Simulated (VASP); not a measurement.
# MgTiBiP3O12 at 2 levels of theory: results, times and hardware

The system is a periodic cell of composition MgTiBiP3O12. A run at the r²SCAN level (36 atoms, 3×3×3 k mesh) took 8.0 min in VASP, on one NVIDIA H100 GPU and 1 MPI rank on an AMD EPYC 7R13 (Zen 3).

Cell: 36 atoms, space group R3c, edges of 8.400 Å, angles of 64.6°, 12.82 Å³ per atom. Single points with forces, stress and field gradients, computed with VASP 6.6.1. Settings: plane waves to 520 eV with PAW (Bi_d, Mg, O, P, Ti_sv); a 3×3×3 k mesh; no spin polarisation. Hardware for each run: one NVIDIA H100 GPU and 1 MPI rank on an AMD EPYC 7R13 (Zen 3).
- PBE: 96 s; gap 1.89 eV, pressure 0.0 GPa, largest force 0.157 eV/Å
- r²SCAN: 8.0 min; gap 2.08 eV, pressure −5.6 GPa, largest force 0.820 eV/Å

No ratio is drawn from the two times, since the runs differ in settings. From PBE to r²SCAN the gap goes from 1.89 to 2.08 eV. The time of r²SCAN includes a first step with PBE, which took 2.5 min. A busy host probably lengthened the run of PBE.

Each step of the r²SCAN run was launched with `mpirun -np 1 vasp_std > vasp.out`.

Each time is the wall time of a single run on a host shared with other jobs, which makes it rough. Other jobs may have used the GPU too. Gaps are read on the k mesh, which can miss the band edges. The results hold for the settings shown, and need not be converged.
